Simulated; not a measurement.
How long does r²SCAN take for CH3LiSi3?

CH3LiSi3 has 8 atoms, and is taken here as neutral and with spin multiplicity 1. A run at the r²SCAN-D4/def2-SVP level (92 basis functions) needed 3.6 s, on 1 thread of an Arm Neoverse V2. Every run below took under ten seconds.

Neighbour distances include: Si–Si 2.32 Å, Si–C 1.88 to 1.94 Å, Li–Si 2.46 to 2.58 Å, Si–H 1.49 to 1.53 Å. Single points, run with an electronic-structure code. Hardware for each run: 1 thread of an Arm Neoverse V2.

Method     Basis                    Energy (hartree)  Wall time  Notes
r²SCAN-D4  def2-SVP (92 functions)  −915.38181        3.6 s      no search from other starts
HF         STO-3G (40 functions)    −903.17936        0.36 s

No cost ratio is given, since the runs differ in settings.

The r²SCAN-D4/def2-SVP run was launched with:
    dft run input.yaml --threads 1 --pin off --max-ram 2610MiB --events-out events.jsonl --progress --plain --runs-dir runs

Each time is the wall time of a single run on a host shared with other jobs, which makes it rough. The times of the program are those of a development build of December 2026. Unless noted, its times include a search for a lower state from other starts. Results belong to these settings; their convergence is not shown here.
